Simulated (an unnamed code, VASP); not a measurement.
# What PBE and HSE06 cost for Si30N2

The system is a supercell of composition Si30N2 with a charge of +2 per cell. A run at the HSE06 level (32 atoms, 1×1×1 shifted k mesh) needed 24 s in the unnamed code, on 8 threads of an Arm Neoverse V2, building on an earlier run.

Cell: 32 atoms, edges of 9.474 Å, angles of 109.5°, 20.46 Å³ per atom. Single points with forces, computed with the unnamed code. Settings: a 1×1×1 shifted k mesh; no spin polarisation. Hardware for each run: 8 threads of an Arm Neoverse V2.
- PBE (plane waves to 550 eV with PAW (an earlier set)): 4.4 s; gap 0.14 eV, largest force 0.010 eV/Å
- r²SCAN (plane waves to 500 eV with PAW (an earlier set)): 5.3 s; gap 0.17 eV, largest force 0.103 eV/Å
- HSE06 (plane waves to 420 eV with PAW (an earlier set); started from an earlier run; also populations and analysis of states): 24 s; gap 0.48 eV, largest force 0.237 eV/Å

No ratio to PBE is drawn for r²SCAN or HSE06, since the runs differ in settings. At one k point in this cell, the results of HSE06 may be off.

The cell is the same as above. Single points with forces and stress, run with VASP 6.6.1. Settings: no spin polarisation.
- PBE (plane waves to 520 eV with PAW (N, Si); 1×1×1 mesh): largest force 0.485 eV/Å
- r²SCAN (plane waves to 580 eV with PAW (N, Si); 1×1×1 shifted mesh; symmetry off): largest force 0.084 eV/Å
- HSE06 (plane waves to 520 eV with PAW (N, Si); 1×1×1 shifted mesh; PRECFOCK = Fast; symmetry off): largest force 0.222 eV/Å

The HSE06 (unnamed code) run was launched with `dft run input.yaml --threads 8 --pin off --max-ram 18841MiB --backend cpu --events-out ev --progress --plain --runs-dir out`.

Each time is the wall time of a single run on a host shared with other jobs, which makes it rough. The times of the unnamed code are those of a development build of December 2026. Gaps lie between the cell's highest filled and lowest empty level on the k mesh. The 1×1×1 mesh is coarse, and a denser one would cost more. The results hold for the settings shown, and need not be converged.
